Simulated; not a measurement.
Au2H at 4 levels of theory: results, times and hardware

Au2H has 3 atoms, and is taken here with a charge of −1 and with spin multiplicity 1. A run at the CCSD(T)/def2-TZVPD level (95 basis functions) took 4.3 s, on 4 threads of an Arm Neoverse V1, building on an earlier run. Every run below took under ten seconds.

Neighbour distances: Au–Au 2.60 Å, Au–H 1.57 Å. Single points, run with an electronic-structure code. Settings: def2-TZVPD (95 functions); core potential. Each run used 4 threads of an Arm Neoverse V1.

Method     Energy (hartree)  Correlation energy (hartree)  HOMO–LUMO gap (eV)  Wall time  Notes
PBE-D4     −272.25203        –                             2.43                0.75 s     no search from other starts; started from an earlier run
r²SCAN-D4  −272.28077        –                             2.76                1.7 s      no search from other starts; started from an earlier run
PBE0-D4    −272.14733        –                             3.83                0.80 s
CCSD(T)    −271.08475        −0.88586                      –                   4.3 s      no frozen orbitals; no search from other starts; started from an earlier run

No ratio to PBE-D4 is drawn for r²SCAN-D4, PBE0-D4 or CCSD(T), because of different settings or a start from an earlier run.

The CCSD(T) run was launched with:
    dft run in.yaml --threads 4 --pin off --events-out ev --progress --plain --max-ram 3916MiB

Times are wall-clock times, each measured once on a host shared with other jobs, which makes it rough. The times of the program are those of a development build of December 2026. Unless noted, its times include a search for a lower state from other starts. Results belong to these settings; their convergence is not shown here.
